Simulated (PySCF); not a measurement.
# How long does CCSD(T) take for C2H2NSSe?

C2H2NSSe (SMILES c1n[se][cH+]s1) has 7 atoms, and is taken here with a charge of +1 and with spin multiplicity 1. A run at the CCSD(T)/def2-SVP level (102 basis functions) needed 96 s in PySCF, on 1 thread of an Arm Neoverse V1. Every run below took under five minutes.

Neighbour distances include: N–Se 1.75 Å, C–Se 1.81 Å, C–S 1.68 to 1.75 Å, C–N 1.27 Å. Single points, run with PySCF 2.14.0. Hardware for each run: 1 thread of an Arm Neoverse V1.

| Method | Basis | Energy (hartree) | Correlation energy (hartree) | HOMO–LUMO gap (eV) | Wall time | Notes |
| --- | --- | --- | --- | --- | --- | --- |
| PBE | def2-SVP (102 functions) | −2930.40494 | – | 3.44 | 43 s | also forces |
| HF | def2-SVP (102 functions) | −2927.87734 | – | 11.10 | 12 s | also forces |
| B3LYP | 6-31G* (103 functions) | −2931.33456 | – | 5.30 | 53 s | Cartesian functions; also forces |
| PBE0 | def2-SVP (102 functions) | −2930.50387 | – | 5.66 | 45 s | also forces |
| B2PLYP | def2-SVP (102 functions) | −2930.41655 | – | – | 33 s | 17 frozen orbitals |
| MP2 | aug-cc-pVDZ (150 functions) | −2929.12097 | −0.71865 | – | 87 s | 17 frozen orbitals; also forces |
| CCSD(T) | def2-SVP (102 functions) | −2928.71489 | −0.83756 | – | 96 s | 17 frozen orbitals |

At the same numerical settings on the same kind of machine, PBE0/def2-SVP took about 1.1 times as long as PBE/def2-SVP. No ratio to PBE/def2-SVP is drawn for the other higher levels, since the runs differ in settings.

The CCSD(T)/def2-SVP run was launched with `OMP_NUM_THREADS=1 python job.py`.

Times are wall-clock times, each measured once on a host shared with other jobs, which makes it rough. The results hold for the settings shown, and need not be converged.
